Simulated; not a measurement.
# How long does CCSD(T) take for C4H7N?

C4H7N (SMILES C=CC=CN) has 12 atoms, and is taken here as neutral and with spin multiplicity 1. A run at the CCSD(T)/def2-SVP level (105 basis functions) needed 17 s, on 2 threads of an Intel Xeon at 2.5 GHz (Skylake/Cascade Lake).

Neighbour distances: C–N 1.38 Å, C–C 1.36 to 1.45 Å, N–H 1.02 Å, C–H 1.10 to 1.11 Å. Single points, computed with an electronic-structure code. Hardware for each run: 2 threads of an Intel Xeon at 2.5 GHz (Skylake/Cascade Lake).
- MP2 (def2-TZVPP, 253 functions; 5 frozen orbitals): 13 s; energy −210.89643 hartree, correlation energy −0.86266 hartree
- CCSD(T) (def2-SVP, 105 functions; 5 frozen orbitals): 17 s; energy −210.58170 hartree, correlation energy −0.78312 hartree

No cost ratio is given, since the runs differ in settings.

Another geometry was used too. Neighbour distances: C–N 1.38 Å, C–C 1.33 to 1.44 Å, N–H 1.01 Å, C–H 1.08 Å. Single point, computed with an electronic-structure code. Settings: def2-SVP (105 functions); no search from other starts. r²SCAN-D4 took 3.0 s on 2 threads of an Intel Xeon at 2.5 GHz (Skylake/Cascade Lake). Result: energy −211.06462 hartree, HOMO–LUMO gap 3.81 eV.

The CCSD(T)/def2-SVP run was launched with `dft run input.yaml --threads 2 --pin off --max-ram 5220MiB --events-out events.jsonl --progress --plain --runs-dir runs`.

Each time is the wall time of a single run on a host shared with other jobs, which makes it rough. The program was a development build of December 2026, and later builds may differ in speed. Unless noted, its times include a search for a lower state from other starts. Results belong to these settings; their convergence is not shown here.
